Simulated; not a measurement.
# CH4OSZn at 2 levels of theory: results, times and hardware

CH4OSZn has 8 atoms, and is taken here as neutral and with spin multiplicity 1. A run at the r²SCAN-D4/def2-SVP level (97 basis functions) finished in 1.9 s, on 2 threads of an Arm Neoverse V1. Every run below took under ten seconds.

Neighbour distances include: C–S 1.82 Å, C–O 1.38 Å, Zn–H 1.77 Å, S–H 1.48 Å. Single points, run with an electronic-structure code. Each one ran with 2 threads of an Arm Neoverse V1.
- r²SCAN-D4 (def2-SVP, 97 functions; no search from other starts): 1.9 s; energy −2292.70699 hartree
- HF (STO-3G, 41 functions): 1.8 s; energy −2263.86636 hartree

No cost ratio is given, since the runs differ in settings.

The r²SCAN-D4/def2-SVP run was launched with `dft run input.yaml --threads 2 --pin off --max-ram 4350MiB --events-out events.jsonl --progress --plain --runs-dir runs`.

Each time is the wall time of a single run on a shared host, where other jobs can slow it. The program was a development build of December 2026, and later builds may differ in speed. Unless noted, its times include a search for a lower state from other starts. The results hold for the settings shown, and need not be converged.
